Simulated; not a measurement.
How long does r²SCAN take for CH3GeSi?

CH3GeSi has 6 atoms, and is taken here with a charge of +1 and with spin multiplicity 1. A run at the r²SCAN-D4/def2-SVP level (79 basis functions) took 1.3 s, on 2 threads of an Arm Neoverse V2. Every run below took under ten seconds.

Neighbour distances: Ge–C 2.14 Å, Si–C 1.84 Å, Ge–H 1.66 Å, C–H 1.09 Å. Single points, run with an electronic-structure code. Hardware for each run: 2 threads of an Arm Neoverse V2.

Method     Basis                    Energy (hartree)  Wall time  Notes
r²SCAN-D4  def2-SVP (79 functions)  −2405.60385       1.3 s      no search from other starts
HF         STO-3G (35 functions)    −2376.23939       0.12 s

No cost ratio is given, since the runs differ in settings.

The r²SCAN-D4/def2-SVP run was launched with:
    dft run input.yaml --threads 2 --pin off --max-ram 4350MiB --events-out events.jsonl --progress --plain --runs-dir runs

Times are wall-clock times, each measured once on a host shared with other jobs, which makes it rough. The times of the program are those of a development build of December 2026. Unless noted, its times include a search for a lower state from other starts. The results hold for the settings shown, and need not be converged.
